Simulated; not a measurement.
# The cost of calculations on AsH5Te

AsH5Te (SMILES [AsH3].[TeH2]) has 7 atoms, and is taken here as neutral and with spin multiplicity 1. A run at the CCSD(T)/def2-TZVPPD level (198 basis functions) finished in 49 s, on 4 threads of an Intel Xeon Platinum 8488C (Sapphire Rapids). Every run below took under a minute.

Neighbour distances: Te–H 1.65 to 1.66 Å, As–H 1.52 Å. No bond of normal length joins H2Te and AsH3, which come within 3.71 Å. Single points, computed with an electronic-structure code. Settings: core potential. Each run used 4 threads of an Intel Xeon Platinum 8488C (Sapphire Rapids).

| Method | Basis | Energy (hartree) | Correlation energy (hartree) | HOMO–LUMO gap (eV) | Wall time | Notes |
| --- | --- | --- | --- | --- | --- | --- |
| BLYP-D4 | def2-TZVPPD (198 functions) | −2506.86923 | – | – | 1.4 s |  |
| PBE-D4 | def2-TZVPPD (198 functions) | −2506.52320 | – | – | 1.2 s |  |
| B97M-V | def2-TZVPPD (198 functions) | −2506.45579 | – | – | 4.0 s |  |
| r²SCAN-D4 | def2-TZVPPD (198 functions) | −2506.96702 | – | – | 2.1 s |  |
| B3LYP-D4 | def2-TZVPPD (198 functions) | −2507.02507 | – | – | 1.9 s |  |
| HSE06-D4 | def2-TZVPPD (198 functions) | −2506.60963 | – | – | 2.1 s |  |
| PBE0-D4 | def2-TZVPPD (198 functions) | −2506.61080 | – | 5.81 | 1.8 s |  |
| B2PLYP | def2-TZVPPD (198 functions) | −2506.31871 | – | – | 3.3 s | 13 frozen orbitals |
| MP2 | def2-QZVPPD (351 functions) | −2505.34523 | −1.21383 | – | 10 s | 13 frozen orbitals |
| CCSD(T) | def2-TZVPPD (198 functions) | −2504.88356 | −0.79917 | – | 49 s | 13 frozen orbitals |

On like hardware and at like settings, PBE0-D4/def2-TZVPPD took about 1.4 times as long as PBE-D4/def2-TZVPPD, B2PLYP/def2-TZVPPD about 2.6 times and CCSD(T)/def2-TZVPPD about 39 times. No ratio to PBE-D4/def2-TZVPPD is drawn for MP2/def2-QZVPPD, since the runs differ in settings.

The CCSD(T)/def2-TZVPPD run was launched with `dft run in.yaml --threads 4 --pin off --events-out ev --progress --plain --max-ram 9574MiB`.

Each time is the wall time of a single run on a shared host, where other jobs can slow it. The program was a development build of December 2026, and later builds may differ in speed. Unless noted, its times include a search for a lower state from other starts. Results belong to these settings; their convergence is not shown here.
